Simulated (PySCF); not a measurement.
# Timings for Bi7: revPBE, TPSSh and more

Bi7 has 7 atoms, and is taken here with a charge of +2 and with spin multiplicity 4, which need not be its ground state. A run at the TPSSh level (182 basis functions) finished in 59 s in PySCF, on 4 threads of an Arm Neoverse V1, building on an earlier run. Every run below took under five minutes.

Neighbour distances: Bi–Bi 3.09 to 3.31 Å. Single points with forces, run with PySCF 2.14.0. Settings: Bi def2-SVP with ECP60 (182 functions); unrestricted; density fitting; started from an earlier run. Hardware for each run: 4 threads of an Arm Neoverse V1.
- revPBE: 23 s; energy −1502.63675 hartree
- r²SCAN: 36 s; energy −1502.79188 hartree
- TPSSh: 59 s; energy −1501.64491 hartree

No ratio to revPBE is drawn for r²SCAN or TPSSh, because of a start from an earlier run.

The TPSSh run was launched with `OMP_NUM_THREADS=4 python run.py`.

Times are wall-clock times, each measured once on a shared host, where other jobs can slow it. Results belong to these settings; their convergence is not shown here.
